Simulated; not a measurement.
Timings for C3H10OSSi2: HF and r²SCAN

C3H10OSSi2 (SMILES CSC1C[SiH2]O[SiH2]1) has 17 atoms, and is taken here as neutral and with spin multiplicity 1. A run at the r²SCAN-D4/def2-SVP level (160 basis functions) took 2.5 s, on 4 threads of an Arm Neoverse V1.

Neighbour distances include: C–S 1.81 to 1.84 Å, Si–O 1.63 to 1.65 Å, Si–C 1.91 to 1.92 Å, C–C 1.53 Å. Single points, run with an electronic-structure code. Hardware for each run: 4 threads of an Arm Neoverse V1.

Method     Basis                     Energy (hartree)  Wall time  Notes
r²SCAN-D4  def2-SVP (160 functions)  −1172.16677       2.5 s      no search from other starts
HF         STO-3G (57 functions)     −1156.35019       0.26 s

No ratio is drawn from the two times, since the runs differ in settings.

The r²SCAN-D4/def2-SVP run was launched with:
    dft run input.yaml --threads 4 --pin off --max-ram 7830MiB --events-out events.jsonl --progress --plain --runs-dir runs

Each time is the wall time of a single run on a host shared with other jobs, which makes it rough. The program was a development build of December 2026, and later builds may differ in speed. Unless noted, its times include a search for a lower state from other starts. The results hold for the settings shown, and need not be converged.
